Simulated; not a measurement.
# Timings for BeB12N12: r²SCAN and HSE06

The system is a supercell of composition BeB12N12. A run at the HSE06 level (25 atoms, 1×1×1 shifted k mesh) took 8.6 s, on one NVIDIA H100 GPU and 4 threads of an AMD EPYC 7R13 (Zen 3). Every run below took under ten seconds.

Cell: 25 atoms, edges of 5.099, 5.099 and 7.649 Å, angles of 60°, 5.63 Å³ per atom. Single points with forces, populations and analysis of states, computed with an electronic-structure code. Settings: a 1×1×1 shifted k mesh; no spin polarisation; symmetry off.
- r²SCAN (plane waves to 500 eV with PAW): 4.2 s on 4 threads of an AMD EPYC 7R13 (Zen 3); gap 3.85 eV, largest force 0.641 eV/Å
- HSE06 (plane waves to 420 eV with PAW): 8.6 s on one NVIDIA H100 GPU and 4 threads of an AMD EPYC 7R13 (Zen 3); gap 4.70 eV, largest force 0.578 eV/Å

No cost ratio is given, since the runs differ in hardware and settings. At one k point in this cell, the results of HSE06 may be off. The forces show that the atoms are well away from equilibrium.

The HSE06 run was launched with `dft run in.yaml --threads 4 --pin off --max-ram 61750MiB --runs-dir r --events-out ev --progress --plain --backend cuda --devices 0, --max-vram 37GiB`.

Each time is the wall time of a single run on a host shared with other jobs, which makes it rough. Other jobs may have used the GPU too. The times of the program are those of a development build of December 2026. Gaps lie between the cell's highest filled and lowest empty level on the k mesh. The 1×1×1 mesh is coarse, and a denser one would cost more. The results hold for the settings shown, and need not be converged.
